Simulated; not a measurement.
# What r²SCAN and PBE0 cost for C2H7Si

C2H7Si (SMILES CC[SiH2-]) has 10 atoms, and is taken here with a charge of −1 and with spin multiplicity 3, which need not be its ground state. A run at the PBE0/def2-TZVPD level (180 basis functions) needed 19 s, on 2 threads of an Arm Neoverse V1. Every run below took under a minute.

Neighbour distances: Si–C 1.99 Å, C–C 1.53 Å, Si–H 1.55 to 1.56 Å, C–H 1.10 to 1.11 Å. Single point, run with an electronic-structure code. Settings: def2-TZVPD (180 functions); unrestricted. PBE0 took 19 s on 2 threads of an Arm Neoverse V1. Result: energy −369.61098 hartree.

Another geometry was used too. Neighbour distances: Si–C 1.90 Å, C–C 1.51 Å, Si–H 1.48 Å, C–H 1.09 to 1.10 Å. Single point, run with an electronic-structure code. Settings: def2-SVPD (120 functions); unrestricted; no search from other starts. r²SCAN-D4 took 4.5 s on 2 threads of an Arm Neoverse V1. Result: energy −369.57199 hartree.

The PBE0/def2-TZVPD run was launched with `dft run input.yaml --threads 2 --pin off --max-ram 4350MiB --events-out events.jsonl --progress --plain --runs-dir runs`.

Times are wall-clock times, each measured once on a shared host, where other jobs can slow it. The program was a development build of December 2026, and later builds may differ in speed. Unless noted, its times include a search for a lower state from other starts. The results hold for the settings shown, and need not be converged.
